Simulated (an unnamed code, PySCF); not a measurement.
# The cost of calculations on C2H10O2SSi2

C2H10O2SSi2 (SMILES CSCO[SiH2]O[SiH3]) has 17 atoms, and is taken here as neutral and with spin multiplicity 1.

Neighbour distances include: C–S 1.82 Å, Si–O 1.62 to 1.63 Å, C–O 1.37 Å, Si–H 1.45 to 1.46 Å. Single points, computed with the unnamed code. Each one ran with 4 threads of an Arm Neoverse V1.
- r²SCAN-D4 (def2-SVP, 160 functions; no search from other starts): 2.4 s; energy −1209.26106 hartree
- HF (STO-3G, 57 functions): 0.24 s; energy −1192.76412 hartree

No ratio is drawn from the two times, since the runs differ in settings.

Another geometry was used too. Neighbour distances include: C–S 1.81 to 1.82 Å, Si–O 1.61 to 1.63 Å, C–O 1.37 Å, Si–H 1.46 Å. NMR calculation with field gradients and fields on a grid, computed with PySCF 2.14.0 (with in-house routines). Settings: pcSseg-1 (190 functions); density fitting; PBE0. Result: mean C shielding 143.1 ppm, mean H shielding 27.48 ppm, HOMO–LUMO gap 7.14 eV.

The r²SCAN-D4/def2-SVP run was launched with `dft run input.yaml --threads 4 --pin off --max-ram 7830MiB --events-out events.jsonl --progress --plain --runs-dir runs`.

Each time is the wall time of a single run on a host shared with other jobs, which makes it rough. The times of the unnamed code are those of a development build of December 2026. Unless noted, its times include a search for a lower state from other starts. The results hold for the settings shown, and need not be converged.
